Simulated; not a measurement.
# What PBE and HSE06 cost for W23Se47Cl

The system is a supercell of composition W23Se47Cl with a charge of −1 per cell. A run at the HSE06 level (71 atoms, 1×1×1 shifted k mesh) finished in 3.9 min, on one NVIDIA H100 GPU and 4 threads of an AMD EPYC 7R13 (Zen 3), building on an earlier run. Every run below took under five minutes.

Cell: 71 atoms, edges of 11.258, 11.258 and 12.826 Å, angles of 90°, 90° and 120°, 19.83 Å³ per atom. Single points with forces, computed with an electronic-structure code. Settings: spin-polarised; total moment held. Each run used one NVIDIA H100 GPU and 4 threads of an AMD EPYC 7R13 (Zen 3).

| Method | Basis | k mesh | Gap (eV) | Largest force (eV/Å) | Net moment (μB) | Wall time | Notes |
| --- | --- | --- | --- | --- | --- | --- | --- |
| PBE | PAW (an earlier set), 420 eV | 2×2×2 shifted | 0.11 | 0.131 | 2.00 | 69 s | started from an earlier run; also populations, field gradients and analysis of states |
| r²SCAN | PAW (an earlier set), 500 eV | 2×2×2 shifted | 0.23 | 0.411 | 2.00 | 34 s |  |
| HSE06 | PAW (an earlier set), 420 eV | 1×1×1 shifted | – | 0.572 | – | 3.9 min | started from an earlier run; also populations, field gradients and analysis of states |

No ratio to PBE is drawn for r²SCAN or HSE06, since the runs differ in settings. At one k point in this cell, the results of HSE06 may be off.

Times are wall-clock times, each measured once on a shared host, where other jobs can slow it. Other jobs may have used the GPU too. The times of the program are those of a development build of December 2026. With spin, its times can include a search for a lower state. Gaps lie between the cell's highest filled and lowest empty level on the k mesh. Results belong to these settings; their convergence is not shown here.
